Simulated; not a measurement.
# CH5AlBFGe at 2 levels of theory: results, times and hardware

CH5AlBFGe has 10 atoms, and is taken here as neutral and with spin multiplicity 3, which need not be its ground state. A run at the r²SCAN50/def2-mTZVPP level (145 basis functions) took 17 s, on 4 threads of an Arm Neoverse V2. Every run below took under a minute.

Neighbour distances include: Al–Ge 2.67 Å, Ge–F 1.77 Å, Ge–C 2.08 Å, B–Ge 2.28 Å. Single points, run with an electronic-structure code. Each one ran with 4 threads of an Arm Neoverse V2.

| Method | Basis | Energy (hartree) | Dipole (D) | Wall time | Notes |
| --- | --- | --- | --- | --- | --- |
| LDA | cc-pVDZ (112 functions) | −2479.57720 | 2.04 | 6.0 s | restricted open-shell; also forces |
| r²SCAN50 | def2-mTZVPP (145 functions) | −2485.00277 | – | 17 s | unrestricted |

No ratio is drawn from the two times, since the runs differ in settings.

The r²SCAN50/def2-mTZVPP run was launched with `dft run in.yaml --threads 4 --pin off --events-out ev --progress --plain --max-ram 10444MiB`.

Each time is the wall time of a single run on a host shared with other jobs, which makes it rough. The program was a development build of December 2026, and later builds may differ in speed. Unless noted, its times include a search for a lower state from other starts. Results belong to these settings; their convergence is not shown here.
